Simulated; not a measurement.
How long does CCSD(T) take for C2H4INSi?

C2H4INSi (SMILES C=C1N[SiH]1I) has 9 atoms, and is taken here as neutral and with spin multiplicity 1. A run at the CCSD(T)/def2-TZVPP level (241 basis functions) finished in 2.0 min, on 4 threads of an Intel Xeon Platinum 8488C (Sapphire Rapids). Every run below took under five minutes.

Neighbour distances include: Si–I 2.42 Å, Si–N 1.70 Å, Si–C 1.81 Å, C–N 1.41 Å. Single points, run with an electronic-structure code. Settings: core potential. Each run used 4 threads of an Intel Xeon Platinum 8488C (Sapphire Rapids).

Method     Basis                       Energy (hartree)  Correlation energy (hartree)  HOMO–LUMO gap (eV)  Dipole (D)  Wall time  Notes
PBE-D4     def2-TZVPP (241 functions)  −720.30329        –                             3.62                1.17        1.8 s      also forces
r²SCAN-D4  def2-TZVPP (241 functions)  −720.63720        –                             4.07                1.19        3.1 s      also forces
B3LYP-D4   def2-TZVPP (241 functions)  −720.75072        –                             5.08                1.14        3.6 s      also forces
PBE0-D4    def2-TZVPP (241 functions)  −720.36216        –                             5.54                –           2.5 s
ωB97X-V    def2-TZVPP (241 functions)  −720.51862        –                             9.85                –           5.5 s
B2PLYP     def2-TZVPP (241 functions)  −720.21864        –                             –                   –           6.0 s      12 frozen orbitals
MP2        def2-QZVPP (443 functions)  −719.51532        −1.34913                      –                   –           15 s       12 frozen orbitals
CCSD(T)    def2-TZVPP (241 functions)  −719.32036        −1.17057                      –                   –           2.0 min    12 frozen orbitals

With matching settings and hardware, r²SCAN-D4/def2-TZVPP took about 1.7 times as long as PBE-D4/def2-TZVPP, and B3LYP-D4/def2-TZVPP about 2.0 times. No ratio to PBE-D4/def2-TZVPP is drawn for the other higher levels, since the runs differ in settings.

The CCSD(T)/def2-TZVPP run was launched with:
    dft run in.yaml --threads 4 --pin off --events-out ev --progress --plain --max-ram 10444MiB

Times are wall-clock times, each measured once on a shared host, where other jobs can slow it. The times of the program are those of a development build of December 2026. Unless noted, its times include a search for a lower state from other starts. The results hold for the settings shown, and need not be converged.
